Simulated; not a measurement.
# The cost of calculations on C2H4Si2

C2H4Si2 (SMILES C1=[Si]=[SiH]C1) has 8 atoms, and is taken here as neutral and with spin multiplicity 1. A run at the r²SCAN-D4/def2-SVP level (84 basis functions) took 2.7 s, on 2 threads of an Intel Xeon at 2.5 GHz (Skylake/Cascade Lake). Every run below took under ten seconds.

Neighbour distances include: Si–Si 2.34 Å, Si–C 1.79 to 1.91 Å, C–C 1.51 Å, Si–H 1.50 Å. Single points, computed with an electronic-structure code. Each run used 2 threads of an Intel Xeon at 2.5 GHz (Skylake/Cascade Lake).

| Method | Basis | Energy (hartree) | Wall time | Notes |
| --- | --- | --- | --- | --- |
| r²SCAN-D4 | def2-SVP (84 functions) | −657.11278 | 2.7 s | no search from other starts |
| HF | STO-3G (32 functions) | −648.14321 | 0.58 s |  |

No ratio is drawn from the two times, since the runs differ in settings.

The r²SCAN-D4/def2-SVP run was launched with `dft run input.yaml --threads 2 --pin off --max-ram 4350MiB --events-out events.jsonl --progress --plain --runs-dir runs`.

Times are wall-clock times, each measured once on a host shared with other jobs, which makes it rough. The times of the program are those of a development build of December 2026. Unless noted, its times include a search for a lower state from other starts. The results hold for the settings shown, and need not be converged.
